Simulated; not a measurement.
C2H2FNS: results and run times by method

C2H2FNS (SMILES FC1(S)C=N1) has 7 atoms, and is taken here as neutral and with spin multiplicity 3, which need not be its ground state. A run at the B3LYP/6-31G* level (83 basis functions) needed 18 s, on 1 thread of an Arm Neoverse V1.

Neighbour distances include: C–S 1.77 Å, C–F 1.36 Å, C–N 1.26 to 1.47 Å, C–C 1.42 Å. Single points, computed with an electronic-structure code. Settings: unrestricted. Hardware for each run: 1 thread of an Arm Neoverse V1.

Method  Basis                  Energy (hartree)  Wall time
HF      3-21G (53 functions)   −624.79246        3.6 s
B3LYP   6-31G* (83 functions)  −629.94195        18 s

No cost ratio is given, since the runs differ in settings.

Another geometry was used too. Neighbour distances include: C–S 1.77 Å, C–F 1.41 Å, C–N 1.20 to 1.51 Å, C–C 1.40 Å. The geometry need not be a minimum. Single point, computed with an electronic-structure code. Settings: STO-3G (31 functions); unrestricted. CCSDT (no frozen orbitals) took 26 s on 2 threads of an Arm Neoverse V1. Result: energy −620.84586 hartree, correlation energy −0.22822 hartree.

The B3LYP/6-31G* run was launched with:
    dft run run.yaml --threads 1 --pin off --max-ram 2610MiB --events-out events.jsonl --progress --plain --runs-dir runs

Times are wall-clock times, each measured once on a host shared with other jobs, which makes it rough. The program was a development build of December 2026, and later builds may differ in speed. Unless noted, its times include a search for a lower state from other starts. The results hold for the settings shown, and need not be converged.
